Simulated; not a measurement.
# What HF and r²SCAN cost for C4H5BClN

C4H5BClN (SMILES Bc1c[nH]c(Cl)c1) has 12 atoms, and is taken here as neutral and with spin multiplicity 1. A run at the r²SCAN-D4/def2-SVP level (127 basis functions) needed 3.9 s, on 2 threads of an AMD EPYC 7R43 (Zen 3). Every run below took under ten seconds.

Neighbour distances include: C–Cl 1.71 Å, C–N 1.35 to 1.37 Å, C–C 1.36 to 1.43 Å, B–C 1.53 Å. Single points, computed with an electronic-structure code. Each run used 2 threads of an AMD EPYC 7R43 (Zen 3).
- r²SCAN-D4 (def2-SVP, 127 functions; no search from other starts): 3.9 s; energy −694.72818 hartree, HOMO–LUMO gap 3.73 eV
- HF (STO-3G, 44 functions): 0.67 s; energy −685.18549 hartree

No cost ratio is given, since the runs differ in settings.

The r²SCAN-D4/def2-SVP run was launched with `dft run input.yaml --threads 2 --pin off --max-ram 5220MiB --events-out events.jsonl --progress --plain --runs-dir runs`.

Times are wall-clock times, each measured once on a shared host, where other jobs can slow it. The times of the program are those of a development build of December 2026. Unless noted, its times include a search for a lower state from other starts. The results hold for the settings shown, and need not be converged.
